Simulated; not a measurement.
# Timings for C6H7In: BLYP, CCSD(T) and more

C6H7In (SMILES [InH2][c]1ccccc1) has 14 atoms, and is taken here as neutral and with spin multiplicity 1. A run at the CCSD(T)/def2-SVP level (145 basis functions) took 37 s, on 4 threads of an Arm Neoverse V2.

Neighbour distances: In–C 2.14 Å, C–C 1.39 to 1.40 Å, In–H 1.73 Å, C–H 1.08 to 1.09 Å. Single points, computed with an electronic-structure code. Settings: core potential. Each run used 4 threads of an Arm Neoverse V2.

| Method | Basis | Energy (hartree) | Correlation energy (hartree) | HOMO–LUMO gap (eV) | Dipole (D) | Wall time | Notes |
| --- | --- | --- | --- | --- | --- | --- | --- |
| BLYP-D4 | def2-TZVPP (334 functions) | −422.91289 | – | 3.77 | – | 4.7 s |  |
| revPBE-D4 | def2-TZVPP (334 functions) | −423.06134 | – | 3.89 | – | 4.1 s |  |
| B97M-V | def2-TZVPP (334 functions) | −423.05471 | – | 4.04 | – | 19 s |  |
| r²SCAN-D4 | def2-TZVPP (334 functions) | −422.96807 | – | 4.28 | 0.90 | 9.5 s | also forces |
| HSE06-D4 | def2-TZVPP (334 functions) | −422.74433 | – | 4.83 | – | 7.5 s |  |
| LC-ωPBE | def2-TZVPP (334 functions) | −422.88587 | – | 9.95 | – | 4.8 s |  |
| PBE0-D4 | def2-TZVPP (334 functions) | −422.76015 | – | 5.58 | – | 6.5 s |  |
| PBE-QIDH | def2-TZVPP (334 functions) | −422.50429 | – | – | – | 16 s | 10 frozen orbitals |
| MP2 | def2-TZVPP (334 functions) | −421.78190 | −1.23927 | – | – | 11 s | 10 frozen orbitals |
| RPA@PBE | def2-TZVPP (334 functions) | −422.40386 | −1.93383 | – | – | 14 s | 10 frozen orbitals |
| CCSD(T) | def2-SVP (145 functions) | −421.24530 | −0.96051 | – | – | 37 s | 10 frozen orbitals |

At the same numerical settings on the same kind of machine, PBE-QIDH/def2-TZVPP took about 3.4 times as long as BLYP-D4/def2-TZVPP, MP2/def2-TZVPP about 2.3 times and RPA@PBE/def2-TZVPP about 3.0 times. No ratio to BLYP-D4/def2-TZVPP is drawn for r²SCAN-D4/def2-TZVPP or CCSD(T)/def2-SVP, since the runs differ in settings.

The CCSD(T)/def2-SVP run was launched with `dft run in.yaml --threads 4 --pin off --events-out ev --progress --plain --max-ram 11315MiB`.

Each time is the wall time of a single run on a shared host, where other jobs can slow it. The times of the program are those of a development build of December 2026. Unless noted, its times include a search for a lower state from other starts. Results belong to these settings; their convergence is not shown here.
